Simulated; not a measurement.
# CHBeGeO: results and run times by method

CHBeGeO (SMILES [BeH-]1[C]2=[Ge+][O+]12) has 5 atoms, and is taken here with a charge of +1 and with spin multiplicity 1. A run at the r²SCAN-D4/def2-SVP level (74 basis functions) finished in 1.9 s, on 2 threads of an Intel Xeon at 2.5 GHz (Skylake/Cascade Lake). Every run below took under ten seconds.

Neighbour distances include: Ge–O 1.94 Å, Ge–C 2.01 Å, C–O 1.28 Å, Be–O 1.62 Å. Single points, computed with an electronic-structure code. Hardware for each run: 2 threads of an Intel Xeon at 2.5 GHz (Skylake/Cascade Lake).

| Method | Basis | Energy (hartree) | Wall time | Notes |
| --- | --- | --- | --- | --- |
| r²SCAN-D4 | def2-SVP (74 functions) | −2204.84525 | 1.9 s | no search from other starts |
| HF | STO-3G (34 functions) | −2177.75789 | 0.41 s |  |

No ratio is drawn from the two times, since the runs differ in settings.

The r²SCAN-D4/def2-SVP run was launched with `dft run input.yaml --threads 2 --pin off --max-ram 4350MiB --events-out events.jsonl --progress --plain --runs-dir runs`.

Times are wall-clock times, each measured once on a host shared with other jobs, which makes it rough. The program was a development build of December 2026, and later builds may differ in speed. Unless noted, its times include a search for a lower state from other starts. Results belong to these settings; their convergence is not shown here.
